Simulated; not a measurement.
# The cost of calculations on Ce3GaBr3

The system is a crystal of composition Ce3GaBr3. A run at the r²SCAN level (7 atoms, 3×3×3 k mesh) needed 25 s, on 1 thread of an Intel Xeon 6975P-C (Granite Rapids). Every run below took under five minutes.

Cell: 7 atoms, space group Pm-3m, edges of 6.018 Å, angles of 90°, 31.13 Å³ per atom. Single point with forces and stress, computed with an electronic-structure code. Settings: plane waves to 500 eV with PAW; a 3×3×3 k mesh; no spin polarisation. r²SCAN took 25 s on 1 thread of an Intel Xeon 6975P-C (Granite Rapids). Result: no gap, pressure −0.2 GPa.

Another cell: 7 atoms, space group Pm-3m, edges of 6.020 Å, angles of 90°, 31.16 Å³ per atom. Single point with forces, stress, bands on a path, DOS, Bader charges, populations and fields on a grid, run with an electronic-structure code. Settings: plane waves to 420 eV with PAW; a 4×4×4 k mesh; no spin polarisation; started from an earlier run. PBE took 67 s on 1 thread of an Arm Neoverse V2. Result: no gap, pressure 0.2 GPa.

The r²SCAN run was launched with `dft run input.yaml --threads 1 --pin off --max-ram 2560MiB --backend cpu --events-out ev --progress --plain --runs-dir out`.

Times are wall-clock times, each measured once on a host shared with other jobs, which makes it rough. The times of the program are those of a development build of December 2026. The results hold for the settings shown, and need not be converged.
